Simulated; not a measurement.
# C4H4FN2: results and run times by method

C4H4FN2 (SMILES Fc1cc[nH+]cn1) has 11 atoms, and is taken here with a charge of +1 and with spin multiplicity 1. A run at the CCSD(T)/def2-SVP level (118 basis functions) finished in 13 s, on 2 threads of an Intel Xeon. Every run below took under a minute.

Neighbour distances include: C–F 1.29 Å, C–N 1.30 to 1.35 Å, C–C 1.37 to 1.41 Å, N–H 1.02 Å. Single points, computed with an electronic-structure code. Each one ran with 2 threads of an Intel Xeon.
- MP2 (def2-TZVPP, 273 functions; 7 frozen orbitals): 9.6 s; energy −363.28139 hartree, correlation energy −1.23431 hartree
- CCSD(T) (def2-SVP, 118 functions; 7 frozen orbitals): 13 s; energy −362.69080 hartree, correlation energy −1.06784 hartree

No ratio is drawn from the two times, since the runs differ in settings.

Another geometry was used too. Neighbour distances include: C–F 1.29 Å, C–N 1.30 to 1.35 Å, C–C 1.38 to 1.41 Å, N–H 1.02 Å. Single point, computed with an electronic-structure code. Settings: def2-SVP (118 functions); no search from other starts. r²SCAN-D4 took 1.6 s on 2 threads of an Intel Xeon. Result: energy −363.45606 hartree.

The CCSD(T)/def2-SVP run was launched with `dft run input.yaml --threads 2 --pin off --max-ram 4350MiB --events-out events.jsonl --progress --plain --runs-dir runs`.

Each time is the wall time of a single run on a shared host, where other jobs can slow it. The times of the program are those of a development build of December 2026. Unless noted, its times include a search for a lower state from other starts. Results belong to these settings; their convergence is not shown here.
